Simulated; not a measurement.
# C10H22Se: results and run times by method

C10H22Se (SMILES CCCCCCCCCC[SeH]) has 33 atoms, and is taken here as neutral and with spin multiplicity 1. A run at the MP2/def2-SVP level (282 basis functions) finished in 12 s, on 4 threads of an Arm Neoverse V1, building on an earlier run.

Neighbour distances: C–Se 1.99 Å, C–C 1.53 to 1.54 Å, Se–H 1.49 Å, C–H 1.11 Å. Single points, computed with an electronic-structure code. Settings: no search from other starts. Each one ran with 4 threads of an Arm Neoverse V1.
- PBE-D4 (def2-SVP, 282 functions; started from an earlier run): 5.5 s; energy −2794.39507 hartree, HOMO–LUMO gap 4.50 eV
- r²SCAN-D4 (def2-TZVP, 490 functions; started from an earlier run): 20 s; energy −2795.75287 hartree, HOMO–LUMO gap 4.99 eV
- HF (6-31G, 161 functions): 2.5 s; energy −2790.80190 hartree, HOMO–LUMO gap 13.03 eV
- B3LYP-D4 (6-31G, 161 functions): 4.9 s; energy −2795.49561 hartree, HOMO–LUMO gap 6.35 eV
- PBE0-D4 (def2-SVP, 282 functions; started from an earlier run): 12 s; energy −2794.55784 hartree, HOMO–LUMO gap 6.63 eV
- MP2 (def2-SVP, 282 functions; 19 frozen orbitals; started from an earlier run): 12 s; energy −2792.44589 hartree, correlation energy −1.68515 hartree

On like hardware and at like settings, B3LYP-D4/6-31G took about 1.9 times as long as HF/6-31G. No ratio to HF/6-31G is drawn for PBE0-D4/def2-SVP or MP2/def2-SVP, since the runs differ in settings.

The MP2/def2-SVP run was launched with `dft run in.yaml --threads 4 --pin off --events-out ev --progress --plain --max-ram 6963MiB`.

Times are wall-clock times, each measured once on a host shared with other jobs, which makes it rough. The times of the program are those of a development build of December 2026. Results belong to these settings; their convergence is not shown here.
